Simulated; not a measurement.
# What PBEsol and HSE06 cost for MgIn31O47

The system is a supercell of composition MgIn31O47 with a charge of −1 per cell. A run at the HSE06 level (79 atoms, 1×1×1 shifted k mesh) took 40 s, on one NVIDIA GB300 GPU and 8 threads of an Arm Neoverse V2. Every run below took under a minute.

Cell: 79 atoms, edges of 10.161 Å, angles of 90°, 13.28 Å³ per atom. Single point with forces, populations and analysis of states, computed with an electronic-structure code. Settings: plane waves to 420 eV with PAW; a 1×1×1 shifted k mesh; no spin polarisation; symmetry off. HSE06 took 40 s on one NVIDIA GB300 GPU and 8 threads of an Arm Neoverse V2. Result: gap 1.34 eV, largest force 0.162 eV/Å.

At one k point in this cell, the results of HSE06 may be off.

Starting cell: 79 atoms, edges of 10.161 Å, angles of 90°, 13.28 Å³ per atom. Its atoms' positions may differ from those above. Relaxation of the atoms, run with an electronic-structure code. Further output: populations. Settings: plane waves to 420 eV with PAW; a 1×1×1 shifted k mesh; no spin polarisation; symmetry off. PBEsol took 7.3 s on one NVIDIA GB300 GPU and 8 threads of an Arm Neoverse V2. Result: gap 1.12 eV.

The HSE06 run was launched with `dft run in.yaml --threads 8 --pin off --max-ram 118750MiB --runs-dir r --events-out ev --progress --plain --backend cuda --devices 0,`.

Times are wall-clock times, each measured once on a shared host, where other jobs can slow it. Other jobs may have used the GPU too. The times of the program are those of a development build of December 2026. Gaps lie between the cell's highest filled and lowest empty level on the k mesh. Results belong to these settings; their convergence is not shown here.
